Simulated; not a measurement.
# Timings for C2N2: LDA and ωB97X

C2N2 has 4 atoms, and is taken here with a charge of −1 and with spin multiplicity 2. A run at the ωB97X/def2-mTZVPP level (86 basis functions) took 12 s, on 4 threads of an Arm Neoverse V1. Every run below took under a minute.

Neighbour distances: N–N 1.27 Å, C–N 1.18 Å. Single point, computed with an electronic-structure code. Settings: def2-mTZVPP (86 functions); unrestricted; density fitting. ωB97X took 12 s on 4 threads of an Arm Neoverse V1. Result: energy −185.53336 hartree.

Another geometry was used too. Neighbour distances: N–N 1.13 Å, C–N 1.22 to 1.27 Å. The geometry need not be a minimum. Single point, run with an electronic-structure code. Settings: 6-31G (36 functions); unrestricted. LDA took 0.50 s on 4 threads of an Arm Neoverse V1. Result: energy −183.85278 hartree.

The ωB97X/def2-mTZVPP run was launched with `dft run in.yaml --threads 4 --pin off --events-out ev --progress --plain --max-ram 10444MiB`.

Times are wall-clock times, each measured once on a shared host, where other jobs can slow it. The times of the program are those of a development build of December 2026. Unless noted, its times include a search for a lower state from other starts. Results belong to these settings; their convergence is not shown here.
